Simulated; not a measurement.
# Timings for AlH5Se: PBE, CCSD(T) and more

AlH5Se (SMILES [AlH3-][SeH2+]) has 7 atoms, and is taken here as neutral and with spin multiplicity 1. A run at the CCSD(T)/aug-cc-pVDZ level (108 basis functions) needed 27 s, on 1 thread of an Arm Neoverse V2. Every run below took under a minute.

Neighbour distances: Al–Se 2.67 Å, Se–H 1.47 Å, Al–H 1.60 Å. Single points, computed with an electronic-structure code. Settings: aug-cc-pVDZ (108 functions). Each run used 1 thread of an Arm Neoverse V2.

| Method | Energy (hartree) | Correlation energy (hartree) | HOMO–LUMO gap (eV) | Wall time | Notes |
| --- | --- | --- | --- | --- | --- |
| BLYP | −2646.95029 | – | 4.70 | 10 s |  |
| PBE | −2646.41542 | – | 4.71 | 8.4 s |  |
| r²SCAN | −2646.88561 | – | 5.27 | 17 s |  |
| HF | −2644.61735 | – | 11.58 | 4.5 s |  |
| B3LYP | −2646.99577 | – | 6.37 | 11 s |  |
| CAM-B3LYP | −2647.05223 | – | 8.86 | 11 s |  |
| PBE0 | −2646.52513 | – | 6.82 | 9.9 s |  |
| B2PLYP | −2646.38081 | – | – | 16 s | 14 frozen orbitals |
| MP2 | −2644.86291 | −0.24556 | – | 5.1 s | 14 frozen orbitals |
| CCSD(T) | −2644.91470 | −0.29735 | – | 27 s | 14 frozen orbitals |

At the same numerical settings on the same kind of machine, r²SCAN took about 2.0 times as long as PBE, PBE0 about 1.2 times and MP2 about 0.61 times. A ratio under one can come from fewer iterations or a quieter host. No ratio to PBE is drawn for B2PLYP or CCSD(T), since the runs differ in settings. MP2 gives 83 % of the correlation energy of CCSD(T).

The CCSD(T) run was launched with `dft run run.yaml --threads 1 --pin off --max-ram 2610MiB --events-out events.jsonl --progress --plain --runs-dir runs`.

Each time is the wall time of a single run on a shared host, where other jobs can slow it. The times of the program are those of a development build of December 2026. Unless noted, its times include a search for a lower state from other starts. The results hold for the settings shown, and need not be converged.
